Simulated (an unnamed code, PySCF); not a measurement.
# C5H9F3 at 6 levels of theory: results, times and hardware

C5H9F3 (SMILES CC(C)CC(F)(F)F) has 17 atoms, and is taken here as neutral and with spin multiplicity 1. A run at the CCSD(T)/def2-SVP level (157 basis functions) took 71 s in the unnamed code, on 4 threads of an Arm Neoverse V1.

Neighbour distances: C–F 1.34 to 1.35 Å, C–C 1.51 to 1.54 Å, C–H 1.09 to 1.10 Å. NMR calculations, computed with PySCF 2.14.0 (with in-house routines). Settings: pcSseg-1 (181 functions); density fitting. Hardware for each run: 1 thread of an Arm Neoverse V2.

| Method | Mean C shielding (ppm) | Mean H shielding (ppm) | HOMO–LUMO gap (eV) | Notes |
| --- | --- | --- | --- | --- |
| OLYP | 130.7 | 30.38 | 8.53 |  |
| PBE0 | 135.1 | 30.36 | 10.92 | also field gradients and fields on a grid |
| ωB97X-D | 135.3 | 30.47 | 14.66 | also field gradients |

No ratio to OLYP is drawn for PBE0 or ωB97X-D, since the runs differ in settings.

Another geometry was used too. Neighbour distances: C–F 1.36 Å, C–C 1.52 to 1.54 Å, C–H 1.11 Å. Single points, run with the unnamed code. Each one ran with 4 threads of an Arm Neoverse V1.

| Method | Basis | Energy (hartree) | Correlation energy (hartree) | Wall time | Notes |
| --- | --- | --- | --- | --- | --- |
| MP2 | def2-TZVPP (374 functions) | −494.73112 | −1.60701 | 12 s | 8 frozen orbitals |
| CCSD(T) | def2-SVP (157 functions) | −493.89833 | −1.35892 | 71 s | 8 frozen orbitals |

No ratio is drawn from the two times, since the runs differ in settings.

Neighbour distances: C–F 1.34 to 1.35 Å, C–C 1.51 to 1.54 Å, C–H 1.09 to 1.10 Å. Single point, computed with the unnamed code. Settings: def2-SVP (157 functions); no search from other starts. r²SCAN-D4 took 2.3 s on 4 threads of an Arm Neoverse V1. Result: energy −494.88827 hartree.

The CCSD(T)/def2-SVP run was launched with `dft run input.yaml --threads 4 --pin off --max-ram 7830MiB --events-out events.jsonl --progress --plain --runs-dir runs`.

Each time is the wall time of a single run on a shared host, where other jobs can slow it. The times of the unnamed code are those of a development build of December 2026. Unless noted, its times include a search for a lower state from other starts. The results hold for the settings shown, and need not be converged.
